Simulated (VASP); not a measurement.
# The cost of calculations on CePt3B

The system is a crystal of composition CePt3B. A run at the r²SCAN level (5 atoms, 5×5×4 k mesh) finished in 22 min in VASP, with 1 MPI rank on an Intel Xeon Platinum 8488C (Sapphire Rapids).

Cell: 5 atoms, space group P4mm, edges of 4.004, 4.004 and 5.075 Å, angles of 90°, 16.28 Å³ per atom. Single points with forces, stress and populations, computed with VASP 6.6.1. Settings: plane waves to 520 eV with PAW (B, Ce, Pt); spin-polarised.
- PBE (7×7×5 mesh; also fields on a grid): 5.0 min with 1 MPI rank on an AMD EPYC 7R43 (Zen 3); no gap, pressure 3.5 GPa, largest force 1.640 eV/Å, net moment 0.71 μB
- SCAN (5×5×4 mesh; also bands on a path): 23 min with 1 MPI rank on an Intel Xeon Platinum 8488C (Sapphire Rapids); no gap, pressure −4.0 GPa, largest force 1.656 eV/Å, net moment 0.73 μB
- r²SCAN (5×5×4 mesh; also bands on a path): 22 min with 1 MPI rank on an Intel Xeon Platinum 8488C (Sapphire Rapids); no gap, pressure 1.0 GPa, largest force 1.616 eV/Å, net moment 0.10 μB

No ratio to PBE is drawn for SCAN or r²SCAN, since the runs differ in hardware and settings. The forces show that the atoms are well away from equilibrium. A busy host probably lengthened the run of r²SCAN.

The r²SCAN run was launched with `mpirun -np 1 vasp_std > vasp.out`.

Each time is the wall time of a single run on a host shared with other jobs, which makes it rough. Some runs may not have reached the lowest state. The results hold for the settings shown, and need not be converged.
